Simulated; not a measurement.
# How long does CCSD(T) take for C5H8B2O?

C5H8B2O (SMILES BC1=C(OC)C=CB1) has 16 atoms, and is taken here as neutral and with spin multiplicity 1. A run at the CCSD(T)/def2-SVP level (152 basis functions) finished in 1.9 min, on 2 threads of an Intel Xeon at 2.5 GHz (Skylake/Cascade Lake). Every run below took under five minutes.

Neighbour distances include: C–O 1.31 to 1.42 Å, C–C 1.34 to 1.50 Å, B–C 1.52 to 1.60 Å, C–H 1.09 to 1.10 Å. Single points, run with an electronic-structure code. Hardware for each run: 2 threads of an Intel Xeon at 2.5 GHz (Skylake/Cascade Lake).

| Method | Basis | Energy (hartree) | Correlation energy (hartree) | Wall time | Notes |
| --- | --- | --- | --- | --- | --- |
| MP2 | def2-TZVPP (360 functions) | −319.50113 | −1.21679 | 45 s | 8 frozen orbitals |
| CCSD(T) | def2-SVP (152 functions) | −319.02982 | −1.10057 | 1.9 min | 8 frozen orbitals |

No ratio is drawn from the two times, since the runs differ in settings.

Another geometry was used too. Neighbour distances include: C–O 1.33 to 1.41 Å, C–C 1.33 to 1.49 Å, B–C 1.53 to 1.58 Å, C–H 1.08 to 1.09 Å. Single point, computed with an electronic-structure code. Settings: def2-SVP (152 functions); no search from other starts. r²SCAN-D4 took 8.4 s on 2 threads of an Intel Xeon at 2.5 GHz (Skylake/Cascade Lake). Result: energy −319.76408 hartree, HOMO–LUMO gap 2.40 eV.

The CCSD(T)/def2-SVP run was launched with `dft run input.yaml --threads 2 --pin off --max-ram 5220MiB --events-out events.jsonl --progress --plain --runs-dir runs`.

Times are wall-clock times, each measured once on a shared host, where other jobs can slow it. The program was a development build of December 2026, and later builds may differ in speed. Unless noted, its times include a search for a lower state from other starts. Results belong to these settings; their convergence is not shown here.
